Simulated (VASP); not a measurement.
Timings for Be3CdTe4: PBE and r²SCAN

The system is a crystal of composition Be3CdTe4. A run at the r²SCAN level (8 atoms, 8×8×4 k mesh) needed 12 min in VASP, with 1 MPI rank on an Intel Xeon (Emerald Rapids).

Cell: 8 atoms, space group P-4m2, edges of 4.126, 4.126 and 12.071 Å, angles of 90°, 25.69 Å³ per atom. Single points with forces and stress, computed with VASP 6.6.1. Settings: an 8×8×4 k mesh; no spin polarisation.

Method  Basis                     Gap (eV)  Pressure (GPa)  Largest force (eV/Å)  Wall time  Hardware                                               Notes
PBE     PAW (Be, Cd, Te), 520 eV  1.79      0.1             0.008                 6.8 min    1 MPI rank, Intel Xeon Platinum 8259CL (Cascade Lake)
r²SCAN  PAW (Be, Cd, Te), 660 eV  2.11      −0.4            0.134                 12 min     1 MPI rank, Intel Xeon (Emerald Rapids)                also fields on a grid

No cost ratio is given, since the runs differ in hardware and settings. The time of r²SCAN includes a first step with PBE, which took 3.4 min.

Each step of the r²SCAN run was launched with:
    mpirun -np 1 vasp_std > vasp.out

Times are wall-clock times, each measured once on a shared host, where other jobs can slow it. Gaps are read on the k mesh, which can miss the band edges. The results hold for the settings shown, and need not be converged.
